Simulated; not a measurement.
# Timings for CH5ClGeO: PBE, CCSD(T) and more

CH5ClGeO (SMILES [OH][GeH2][CH2]Cl) has 9 atoms, and is taken here as neutral and with spin multiplicity 1. A run at the CCSD(T)/def2-TZVPP level (222 basis functions) needed 2.1 min, on 4 threads of an Arm Neoverse V1.

Neighbour distances include: Ge–O 1.78 Å, Ge–C 1.97 Å, C–Cl 1.79 Å, Ge–H 1.53 to 1.54 Å. Single points, computed with an electronic-structure code. Each run used 4 threads of an Arm Neoverse V1.

| Method | Basis | Energy (hartree) | Correlation energy (hartree) | HOMO–LUMO gap (eV) | Dipole (D) | Wall time | Notes |
| --- | --- | --- | --- | --- | --- | --- | --- |
| PBE-D4 | def2-TZVPP (222 functions) | −2652.98787 | – | 5.70 | 1.53 | 2.1 s | also forces |
| r²SCAN-D4 | def2-TZVPP (222 functions) | −2653.52460 | – | 6.32 | 1.62 | 4.8 s | also forces |
| B3LYP-D4 | def2-TZVPP (222 functions) | −2653.70026 | – | 7.57 | 1.66 | 4.2 s | also forces |
| PBE0-D4 | def2-TZVPP (222 functions) | −2653.08624 | – | 8.07 | – | 2.8 s |  |
| ωB97X-V | def2-TZVPP (222 functions) | −2653.33082 | – | 12.58 | – | 6.5 s |  |
| B2PLYP | def2-TZVPP (222 functions) | −2653.03896 | – | – | – | 4.7 s | 16 frozen orbitals |
| MP2 | def2-QZVPP (423 functions) | −2651.83376 | −1.18207 | – | – | 18 s | 16 frozen orbitals |
| CCSD(T) | def2-TZVPP (222 functions) | −2651.52705 | −0.93599 | – | – | 2.1 min | 16 frozen orbitals |

With matching settings and hardware, r²SCAN-D4/def2-TZVPP took about 2.3 times as long as PBE-D4/def2-TZVPP, and B3LYP-D4/def2-TZVPP about 2.0 times. No ratio to PBE-D4/def2-TZVPP is drawn for the other higher levels, since the runs differ in settings.

The CCSD(T)/def2-TZVPP run was launched with `dft run in.yaml --threads 4 --pin off --events-out ev --progress --plain --max-ram 10444MiB`.

Times are wall-clock times, each measured once on a host shared with other jobs, which makes it rough. The times of the program are those of a development build of December 2026. Unless noted, its times include a search for a lower state from other starts. The results hold for the settings shown, and need not be converged.
